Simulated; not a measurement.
What PBE and PBE0 cost for C6H18SSn2

C6H18SSn2 has 27 atoms, and is taken here with a charge of +1 and with spin multiplicity 2. A run at the PBE0-D4/def2-TZVP level (431 basis functions) finished in 58 s, on 4 threads of an Arm Neoverse V1. Every run below took under a minute.

Neighbour distances: Sn–S 2.45 Å, Sn–C 2.17 to 2.18 Å, C–H 1.11 Å. Single points, computed with an electronic-structure code. Settings: def2-TZVP (431 functions); unrestricted; no search from other starts; core potential. Each run used 4 threads of an Arm Neoverse V1.

Method   Energy (hartree)  Wall time  Notes
PBE-D4   −1065.64891       23 s       started from an earlier run
HF       −1061.81361       48 s       started from an earlier run
PBE0-D4  −1065.73814       58 s

No ratio to PBE-D4 is drawn for PBE0-D4, since the runs differ in settings.

The PBE0-D4 run was launched with:
    dft run in.yaml --threads 4 --pin off --events-out ev --progress --plain --max-ram 6963MiB

Each time is the wall time of a single run on a host shared with other jobs, which makes it rough. The times of the program are those of a development build of December 2026. The results hold for the settings shown, and need not be converged.
